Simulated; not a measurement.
# In2Ga2 at 6 levels of theory: results, times and hardware

In2Ga2 has 4 atoms, and is taken here as neutral and with spin multiplicity 3, which need not be its ground state. A run at the MP2/def2-TZVP level (196 basis functions) finished in 16 s, on 4 threads of an Arm Neoverse V2, building on an earlier run. Every run below took under a minute.

Neighbour distances: In–Ga 2.72 to 2.81 Å. Single points, run with an electronic-structure code. Settings: def2-TZVP (196 functions); unrestricted; no search from other starts; core potential; started from an earlier run. Hardware for each run: 4 threads of an Arm Neoverse V2.
- PBE-D4: 7.0 s; energy −4229.47243 hartree
- r²SCAN-D4: 31 s; energy −4230.14349 hartree
- PBE0-D4: 13 s; energy −4229.52498 hartree
- ωB97X-V: 35 s; energy −4229.57530 hartree
- PBE-QIDH (26 frozen orbitals): 19 s; energy −4228.41281 hartree
- MP2 (26 frozen orbitals): 16 s; energy −4225.90908 hartree, correlation energy −0.97676 hartree

No ratio to PBE-D4 is drawn for the higher levels, because of a start from an earlier run. ⟨S²⟩ of the unrestricted determinant reaches 2.36, against 2.00 for a pure spin state.

The MP2 run was launched with `dft run in.yaml --threads 4 --pin off --events-out ev --progress --plain --max-ram 4787MiB`.

Times are wall-clock times, each measured once on a host shared with other jobs, which makes it rough. The program was a development build of December 2026, and later builds may differ in speed. Results belong to these settings; their convergence is not shown here.
